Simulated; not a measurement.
How long does CCSD(T) take for CAlNSe?

CAlNSe (SMILES N#[C][Al+][Se-]) has 4 atoms, and is taken here as neutral and with spin multiplicity 1. A run at the CCSD(T)/def2-TZVPP level (152 basis functions) finished in 16 s, on 1 thread of an Arm Neoverse V1. Every run below took under a minute.

Neighbour distances: Al–Se 2.12 Å, Al–C 1.91 Å, C–N 1.17 Å. Single points, computed with an electronic-structure code. Each one ran with 1 thread of an Arm Neoverse V1.

Method   Basis                       Energy (hartree)  Correlation energy (hartree)  HOMO–LUMO gap (eV)  Dipole (D)  Wall time  Notes
PBE0     def2-TZVPD (174 functions)  −2736.39668       –                             4.81                0.28        8.4 s      also forces
CCSD(T)  def2-TZVPP (152 functions)  −2734.85404       −0.69669                      –                   –           16 s       16 frozen orbitals

No cost ratio is given, since the runs differ in settings.

Another geometry was used too. Neighbour distances: Al–Se 2.18 Å, Al–C 1.99 Å, C–N 1.16 Å. Single point, computed with an electronic-structure code. Settings: def2-SVP (78 functions); no search from other starts. r²SCAN-D4 took 2.1 s on 1 thread of an Arm Neoverse V1. Result: energy −2736.33463 hartree.

The CCSD(T)/def2-TZVPP run was launched with:
    dft run input.yaml --threads 1 --pin off --max-ram 2610MiB --events-out events.jsonl --progress --plain --runs-dir runs

Each time is the wall time of a single run on a host shared with other jobs, which makes it rough. The program was a development build of December 2026, and later builds may differ in speed. Unless noted, its times include a search for a lower state from other starts. Results belong to these settings; their convergence is not shown here.
